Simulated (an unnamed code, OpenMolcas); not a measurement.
How long does CCSD(T) take for BSiH3S?

BSiH3S (SMILES B1[SiH2]S1) has 6 atoms, and is taken here as neutral and with spin multiplicity 1. A run at the CCSD(T)/def2-TZVPP level (157 basis functions) needed 14 s in the unnamed code, on 2 threads of an Arm Neoverse V1.

Neighbour distances include: Si–S 2.17 Å, B–S 1.76 Å, B–Si 1.93 Å, Si–H 1.48 Å. Single points, computed with the unnamed code. Each run used 2 threads of an Arm Neoverse V1.

Method     Basis                       Energy (hartree)  Correlation energy (hartree)  HOMO–LUMO gap (eV)  Dipole (D)  Wall time  Notes
LDA        def2-TZVPP (157 functions)  −711.53703        –                             3.40                –           0.90 s
revPBE-D4  def2-TZVPP (157 functions)  −714.24663        –                             3.53                –           1.6 s
B97M-V     def2-TZVPP (157 functions)  −714.21064        –                             3.98                –           7.0 s
r²SCAN-D4  def2-TZVPP (157 functions)  −714.30033        –                             3.93                0.79        3.9 s      also forces
BHLYP-D4   def2-TZVPP (157 functions)  −714.35849        –                             7.50                –           2.2 s
HSE06-D4   def2-TZVPP (157 functions)  −714.05990        –                             4.71                –           2.5 s
PBE0-D4    def2-TZVPP (157 functions)  −714.07616        –                             5.49                –           2.1 s
B2PLYP     def2-TZVPP (157 functions)  −714.09289        –                             –                   –           3.4 s      11 frozen orbitals
MP2        def2-QZVPP (287 functions)  −713.36783        −0.42232                      –                   –           9.0 s      11 frozen orbitals
RPA@PBE    def2-TZVPP (157 functions)  −713.59212        −0.70563                      –                   –           2.8 s      11 frozen orbitals
CCSD(T)    def2-TZVPP (157 functions)  −713.37651        −0.45177                      –                   –           14 s       11 frozen orbitals

With matching settings and hardware, B2PLYP/def2-TZVPP took about 2.1 times as long as revPBE-D4/def2-TZVPP, RPA@PBE/def2-TZVPP about 1.8 times and CCSD(T)/def2-TZVPP about 8.4 times. No ratio to revPBE-D4/def2-TZVPP is drawn for r²SCAN-D4/def2-TZVPP or MP2/def2-QZVPP, since the runs differ in settings.

Another geometry was used too. Neighbour distances include: Si–S 2.26 Å, B–S 1.75 Å, B–Si 1.91 Å, Si–H 1.46 Å. Single points, computed with OpenMolcas 26.06. Each one ran with 1 thread of an Arm Neoverse V1.

Method   Basis                    Energy (hartree)  Correlation energy (hartree)  HOMO–LUMO gap (eV)  Dipole (D)  Notes
HF       def2-SVP (65 functions)  −712.64985        –                             11.62               2.09        also forces
PBE0     def2-SVP (65 functions)  −713.80120        –                             5.74                1.35        also forces
MP2      def2-SVP (65 functions)  −712.96166        −0.31181                      –                   –           11 frozen orbitals
CCSD(T)  6-31G (41 functions)     −712.95055        −0.20056                      –                   –           11 frozen orbitals

Neighbour distances at the start include: Si–S 1.99 Å, B–S 1.87 Å, B–Si 2.00 Å, Si–H 1.48 Å. Geometry optimisations, computed with the unnamed code.

Method     Basis                      Energy (hartree)  Dipole (D)  Wall time  Hardware
PBE-D4     def2-SVP (65 functions)    −713.74145        0.86        6.5 s      2 threads, Arm Neoverse V1
r²SCAN-D4  6-31G (41 functions)       −714.16494        1.93        23 s       1 thread, Arm Neoverse V2
PBE0-D4    def2-mTZVP (72 functions)  −714.05503        1.10        49 s       1 thread, Intel Xeon at 2.5 GHz (Skylake/Cascade Lake)

No ratio to PBE-D4/def2-SVP is drawn for r²SCAN-D4/6-31G or PBE0-D4/def2-mTZVP, since the runs differ in hardware and settings.

The CCSD(T)/def2-TZVPP run was launched with:
    dft run in.yaml --threads 2 --pin off --events-out ev --progress --plain --max-ram 4352MiB

Each time is the wall time of a single run on a shared host, where other jobs can slow it. The times of the unnamed code are those of a development build of December 2026. Unless noted, its times include a search for a lower state from other starts. The results hold for the settings shown, and need not be converged.
